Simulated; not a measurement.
# What LDA and CCSD(T) cost for CH2BNO

CH2BNO (SMILES OC1=NB1) has 6 atoms, and is taken here as neutral and with spin multiplicity 1. A run at the CCSD(T)/def2-TZVPP level (152 basis functions) took 14 s, on 2 threads of an Arm Neoverse V2. Every run below took under a minute.

Neighbour distances include: C–O 1.31 Å, C–N 1.30 Å, B–N 1.43 Å, B–C 1.44 Å. Single points, run with an electronic-structure code. Each one ran with 2 threads of an Arm Neoverse V2.

| Method | Basis | Energy (hartree) | Correlation energy (hartree) | HOMO–LUMO gap (eV) | Dipole (D) | Wall time | Notes |
| --- | --- | --- | --- | --- | --- | --- | --- |
| LDA | def2-TZVPP (152 functions) | −192.56454 | – | 4.54 | – | 0.60 s |  |
| BLYP-D4 | def2-TZVPP (152 functions) | −194.13589 | – | 4.70 | – | 1.1 s |  |
| B97M-V | def2-TZVPP (152 functions) | −194.15625 | – | 5.39 | – | 3.9 s |  |
| r²SCAN-D4 | def2-TZVPP (152 functions) | −194.06841 | – | 5.20 | 1.12 | 2.3 s | also forces |
| HSE06-D4 | def2-TZVPP (152 functions) | −193.94317 | – | 6.40 | – | 1.4 s |  |
| PBE0-D4 | def2-TZVPP (152 functions) | −193.95312 | – | 7.19 | – | 1.2 s |  |
| r²SCANh-D4 | def2-TZVPP (152 functions) | −194.05728 | – | 6.14 | – | 2.4 s |  |
| PBE-QIDH | def2-TZVPP (152 functions) | −193.91656 | – | – | – | 2.1 s | 4 frozen orbitals |
| MP2 | def2-QZVPP (288 functions) | −193.79995 | −0.71624 | – | – | 6.5 s | 4 frozen orbitals |
| RPA@PBE | def2-TZVPP (152 functions) | −194.07869 | −1.04453 | – | – | 2.2 s | 4 frozen orbitals |
| CCSD(T) | def2-TZVPP (152 functions) | −193.78530 | −0.71033 | – | – | 14 s | 4 frozen orbitals |

At the same numerical settings on the same kind of machine, PBE-QIDH/def2-TZVPP took about 1.9 times as long as BLYP-D4/def2-TZVPP, RPA@PBE/def2-TZVPP about 2.0 times and CCSD(T)/def2-TZVPP about 13 times. No ratio to BLYP-D4/def2-TZVPP is drawn for r²SCAN-D4/def2-TZVPP or MP2/def2-QZVPP, since the runs differ in settings.

The CCSD(T)/def2-TZVPP run was launched with `dft run in.yaml --threads 2 --pin off --events-out ev --progress --plain --max-ram 4352MiB`.

Times are wall-clock times, each measured once on a shared host, where other jobs can slow it. The program was a development build of December 2026, and later builds may differ in speed. Unless noted, its times include a search for a lower state from other starts. The results hold for the settings shown, and need not be converged.
